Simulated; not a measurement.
# Timings for CH2BIZn: HF and r²SCAN

CH2BIZn has 6 atoms, and is taken here as neutral and with spin multiplicity 1. A run at the r²SCAN-D4/def2-SVP level (95 basis functions) took 3.9 s, on 1 thread of an Arm Neoverse V1.

Neighbour distances include: Zn–I 3.06 Å, B–I 2.20 Å, Zn–C 1.95 Å, B–C 1.43 Å. Single points, run with an electronic-structure code. Each one ran with 1 thread of an Arm Neoverse V1.

| Method | Basis | Energy (hartree) | Wall time | Notes |
| --- | --- | --- | --- | --- |
| r²SCAN-D4 | def2-SVP (95 functions) | −2140.95332 | 3.9 s | no search from other starts; core potential |
| HF | STO-3G (57 functions) | −8670.92472 | 4.2 s |  |

No cost ratio is given, since the runs differ in settings.

The r²SCAN-D4/def2-SVP run was launched with `dft run input.yaml --threads 1 --pin off --max-ram 2610MiB --events-out events.jsonl --progress --plain --runs-dir runs`.

Times are wall-clock times, each measured once on a host shared with other jobs, which makes it rough. The program was a development build of December 2026, and later builds may differ in speed. Unless noted, its times include a search for a lower state from other starts. The results hold for the settings shown, and need not be converged.
